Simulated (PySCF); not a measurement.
# C7H12ClFSi2 at 2 levels of theory: results, times and hardware

C7H12ClFSi2 (SMILES C#C[Si]([SiH3])(Cl)C1(F)CCCC1) has 23 atoms, and is taken here as neutral and with spin multiplicity 1. An NMR calculation at the PBE0/pcSseg-1 level (268 basis functions) took 73 s in PySCF, on 2 threads of an Intel Xeon Platinum 8488C (Sapphire Rapids).

Neighbour distances include: Si–Cl 2.08 Å, Si–Si 2.34 Å, Si–C 1.83 to 1.90 Å, C–F 1.41 Å. NMR calculations, run with PySCF 2.14.0 (with in-house routines). Settings: pcSseg-1 (268 functions); density fitting. Each one ran with 2 threads of an Intel Xeon Platinum 8488C (Sapphire Rapids).
- PBE0 (also field gradients and fields on a grid): 73 s; mean C shielding 123.0 ppm, mean H shielding 28.92 ppm, HOMO–LUMO gap 6.86 eV
- ωB97X-D: 79 s; mean C shielding 123.4 ppm, mean H shielding 29.07 ppm, HOMO–LUMO gap 10.41 eV

No ratio is drawn from the two times, since the runs differ in settings.

Each time is the wall time of a single run on a shared host, where other jobs can slow it. The results hold for the settings shown, and need not be converged.
